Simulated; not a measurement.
# Timings for Hg2F5: PBE, RPA@PBE and more

Hg2F5 has 7 atoms, and is taken here with a charge of −1 and with spin multiplicity 1. A run at the RPA@PBE/def2-TZVPD level (292 basis functions) finished in 17 s, on 4 threads of an Arm Neoverse V2, building on an earlier run. Every run below took under a minute.

Neighbour distances: Hg–Hg 3.29 Å, Hg–F 2.04 to 2.34 Å. Single points, run with an electronic-structure code. Settings: core potential. Each one ran with 4 threads of an Arm Neoverse V2.

| Method | Basis | Energy (hartree) | Correlation energy (hartree) | HOMO–LUMO gap (eV) | Wall time | Notes |
| --- | --- | --- | --- | --- | --- | --- |
| PBE-D4 | def2-TZVPD (292 functions) | −806.15643 | – | 3.31 | 5.5 s | no search from other starts; started from an earlier run; also forces |
| r²SCAN-D4 | def2-TZVPD (292 functions) | −806.47642 | – | 3.80 | 11 s | no search from other starts; started from an earlier run |
| HF | def2-TZVPD (292 functions) | −802.52292 | – | 13.28 | 5.5 s | no search from other starts; started from an earlier run |
| B3LYP | def2-mTZVP (167 functions) | −806.62204 | – | – | 19 s | unrestricted; density fitting; also forces |
| PBE0-D4 | def2-TZVPD (292 functions) | −806.04669 | – | 5.87 | 9.5 s | no search from other starts; started from an earlier run |
| r²SCAN0-D4 | def2-TZVPD (292 functions) | −806.26993 | – | 6.24 | 13 s | no search from other starts; started from an earlier run |
| PBE-QIDH | def2-TZVPD (292 functions) | −805.61723 | – | – | 16 s | 5 frozen orbitals; no search from other starts; started from an earlier run |
| MP2 | def2-TZVPD (292 functions) | −804.72187 | −2.19895 | – | 11 s | 5 frozen orbitals; no search from other starts; started from an earlier run |
| RPA@PBE | def2-TZVPD (292 functions) | −805.47811 | −3.12177 | – | 17 s | 5 frozen orbitals; no search from other starts; started from an earlier run |

No ratio to PBE-D4/def2-TZVPD is drawn for the higher levels, since the runs differ in settings.

The RPA@PBE/def2-TZVPD run was launched with `dft run in.yaml --threads 4 --pin off --events-out ev --progress --plain --max-ram 4787MiB`.

Each time is the wall time of a single run on a shared host, where other jobs can slow it. The times of the program are those of a development build of December 2026. Unless noted, its times include a search for a lower state from other starts. The results hold for the settings shown, and need not be converged.
